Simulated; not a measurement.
# Timings for AlNH2Se: HF and r²SCAN

AlNH2Se has 5 atoms, and is taken here as neutral and with spin multiplicity 3, which need not be its ground state. A run at the r²SCAN-D4/def2-SVP level (74 basis functions) needed 2.5 s, on 2 threads of an Arm Neoverse V1. Every run below took under ten seconds.

Neighbour distances: Al–N 1.73 Å, Se–H 1.44 Å, N–H 1.01 Å. No bond of normal length joins AlNH and HSe, which come within 2.53 Å. Single points, computed with an electronic-structure code. Settings: unrestricted. Hardware for each run: 2 threads of an Arm Neoverse V1.

| Method | Basis | Energy (hartree) | Wall time | Notes |
| --- | --- | --- | --- | --- |
| r²SCAN-D4 | def2-SVP (74 functions) | −2699.36362 | 2.5 s | no search from other starts |
| HF | STO-3G (34 functions) | −2667.35381 | 0.76 s |  |

No cost ratio is given, since the runs differ in settings.

The r²SCAN-D4/def2-SVP run was launched with `dft run input.yaml --threads 2 --pin off --max-ram 4350MiB --events-out events.jsonl --progress --plain --runs-dir runs`.

Times are wall-clock times, each measured once on a host shared with other jobs, which makes it rough. The times of the program are those of a development build of December 2026. Unless noted, its times include a search for a lower state from other starts. Results belong to these settings; their convergence is not shown here.
